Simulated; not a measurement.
# Timings for BC23H: r²SCAN and HSE06

The system is a supercell of composition BC23H. A run at the HSE06 level (25 atoms, 1×1×1 shifted k mesh) took 15 s, on one NVIDIA H100 GPU and 4 threads of an AMD EPYC 7R13 (Zen 3).

Cell: 25 atoms, edges of 5.026, 5.026 and 7.539 Å, angles of 60°, 5.39 Å³ per atom. Single points with forces, populations and analysis of states, run with an electronic-structure code. Settings: a 1×1×1 shifted k mesh; no spin polarisation; symmetry off.

| Method | Basis | Gap (eV) | Largest force (eV/Å) | Wall time | Hardware |
| --- | --- | --- | --- | --- | --- |
| r²SCAN | PAW, 500 eV | 5.27 | 0.566 | 3.1 s | 4 threads, AMD EPYC 7R13 (Zen 3) |
| HSE06 | PAW, 420 eV | – | 0.396 | 15 s | 1 × NVIDIA H100 + 4 threads, AMD EPYC 7R13 (Zen 3) |

No ratio is drawn from the two times, since the runs differ in hardware and settings. At one k point in this cell, the results of HSE06 may be off.

The HSE06 run was launched with `dft run in.yaml --threads 4 --pin off --max-ram 61750MiB --runs-dir r --events-out ev --progress --plain --backend cuda --devices 0, --max-vram 37GiB`.

Times are wall-clock times, each measured once on a host shared with other jobs, which makes it rough. Other jobs may have used the GPU too. The times of the program are those of a development build of December 2026. Gaps lie between the cell's highest filled and lowest empty level on the k mesh. The 1×1×1 mesh is coarse, and a denser one would cost more. Results belong to these settings; their convergence is not shown here.
